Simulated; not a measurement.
# Timings for MgI2: PBE, B3LYP and more

MgI2 has 3 atoms, and is taken here as neutral and with spin multiplicity 1. A run at the B3LYP-D4/def2-TZVP level (132 basis functions) took 1.2 s, on 4 threads of an Arm Neoverse V1, building on an earlier run. Every run below took under ten seconds.

Neighbour distances: I–I 2.98 Å, Mg–I 2.65 Å. Single points, run with an electronic-structure code. Settings: def2-TZVP (132 functions); no search from other starts; core potential; started from an earlier run. Each run used 4 threads of an Arm Neoverse V1.
- PBE-D4 (also forces): 1.1 s; energy −795.39363 hartree, HOMO–LUMO gap 1.22 eV, dipole 7.56 D
- r²SCAN-D4: 2.0 s; energy −795.73442 hartree, HOMO–LUMO gap 1.40 eV
- B3LYP-D4: 1.2 s; energy −795.74883 hartree, HOMO–LUMO gap 2.17 eV
- PBE0-D4: 1.2 s; energy −795.45128 hartree, HOMO–LUMO gap 2.37 eV
- ωB97X-V: 3.4 s; energy −795.44260 hartree, HOMO–LUMO gap 5.08 eV

No ratio to PBE-D4 is drawn for the higher levels, since the runs differ in settings.

The B3LYP-D4 run was launched with `dft run in.yaml --threads 4 --pin off --events-out ev --progress --plain --max-ram 3916MiB`.

Times are wall-clock times, each measured once on a host shared with other jobs, which makes it rough. The times of the program are those of a development build of December 2026. The results hold for the settings shown, and need not be converged.
